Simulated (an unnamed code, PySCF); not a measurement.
# How long does PBE0 take for C5H7BrF2?

C5H7BrF2 (SMILES CC1(CF)CC1(F)Br) has 15 atoms, and is taken here as neutral and with spin multiplicity 1. A TDDFT calculation at the PBE0/def2-SVPD level (243 basis functions) needed 57 s in PySCF, on 1 thread of an Arm Neoverse V2.

Neighbour distances: C–Br 1.93 Å, C–F 1.35 to 1.37 Å, C–C 1.49 to 1.52 Å, C–H 1.08 to 1.10 Å. Single points, computed with the unnamed code. Hardware for each run: 4 threads of an Arm Neoverse V2.

| Method | Basis | Energy (hartree) | Notes |
| --- | --- | --- | --- |
| r²SCAN-D4 | def2-SVP (165 functions) | −2967.73064 | no search from other starts |
| HF | STO-3G (60 functions) | −2931.81918 |  |

Neighbour distances: C–Br 1.93 Å, C–F 1.35 to 1.37 Å, C–C 1.49 to 1.52 Å, C–H 1.08 to 1.10 Å. TDDFT calculation with polarisability and fields on a grid, run with PySCF 2.14.0 (with in-house routines). Settings: def2-SVPD (243 functions); density fitting. PBE0 (6 singlets and 2 triplets) took 57 s on 1 thread of an Arm Neoverse V2. Result: lowest singlet excitation 5.74 eV, HOMO–LUMO gap 7.35 eV.

The r²SCAN-D4/def2-SVP run was launched with `dft run input.yaml --threads 4 --pin off --max-ram 7830MiB --events-out events.jsonl --progress --plain --runs-dir runs`.

Each time is the wall time of a single run on a shared host, where other jobs can slow it. The unnamed code was a development build of December 2026. Results belong to these settings; their convergence is not shown here.
